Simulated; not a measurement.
# SiH3OF at 5 levels of theory: results, times and hardware

SiH3OF has 6 atoms, and is taken here with a charge of −1 and with spin multiplicity 2. A run at the MP2/def2-TZVPP level (146 basis functions) finished in 4.5 s, on 1 thread of an Arm Neoverse V1. Every run below took under a minute.

Neighbour distances: Si–F 1.67 Å, Si–O 1.58 Å, Si–H 1.52 Å. No bond of normal length joins SiH2OF and H, which come within 1.86 Å. Single points, run with an electronic-structure code. Settings: def2-TZVPP (146 functions); unrestricted. Each one ran with 1 thread of an Arm Neoverse V1.
- PBE: 3.9 s; energy −466.17586 hartree
- HF: 2.9 s; energy −465.10264 hartree
- B3LYP: 6.0 s; energy −466.53183 hartree
- ωB97M-V: 19 s; energy −466.42589 hartree
- MP2 (7 frozen orbitals): 4.5 s; energy −465.74208 hartree, correlation energy −0.63943 hartree

No ratio to PBE is drawn for B3LYP, ωB97M-V or MP2, because of searches for a lower state.

The MP2 run was launched with `dft run input.yaml --threads 1 --pin off --max-ram 3480MiB --events-out events.jsonl --progress --plain --runs-dir runs`.

Times are wall-clock times, each measured once on a host shared with other jobs, which makes it rough. The times of the program are those of a development build of December 2026. Unless noted, its times include a search for a lower state from other starts. The results hold for the settings shown, and need not be converged.
